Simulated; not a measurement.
# Hf32O64Cl at 3 levels of theory: results, times and hardware

The system is a supercell of composition Hf32O64Cl with a charge of −1 per cell. A run at the HSE06 level (97 atoms, 1×1×1 k mesh) needed 19 s, on one NVIDIA H100 GPU and 4 threads of an AMD EPYC 7R13 (Zen 3). Every run below took under a minute.

Cell: 97 atoms, edges of 10.323, 10.425 and 10.705 Å, angles of 90°, 99.7° and 90°, 11.71 Å³ per atom. Single points with forces, run with an electronic-structure code. Settings: no spin polarisation. Each one ran with one NVIDIA H100 GPU and 4 threads of an AMD EPYC 7R13 (Zen 3).
- PBE (plane waves to 420 eV with PAW (an earlier set); 1×1×1 shifted mesh): 2.8 s; gap 3.82 eV, largest force 0.022 eV/Å
- r²SCAN (plane waves to 500 eV with PAW (an earlier set); 1×1×1 mesh): 3.1 s; gap 4.21 eV, largest force 0.187 eV/Å
- HSE06 (plane waves to 420 eV with PAW (an earlier set); 1×1×1 mesh): 19 s; gap 5.31 eV, largest force 0.282 eV/Å

No ratio to PBE is drawn for r²SCAN or HSE06, since the runs differ in settings.

Each time is the wall time of a single run on a host shared with other jobs, which makes it rough. Other jobs may have used the GPU too. The times of the program are those of a development build of December 2026. Gaps lie between the cell's highest filled and lowest empty level on the k mesh. The results hold for the settings shown, and need not be converged.
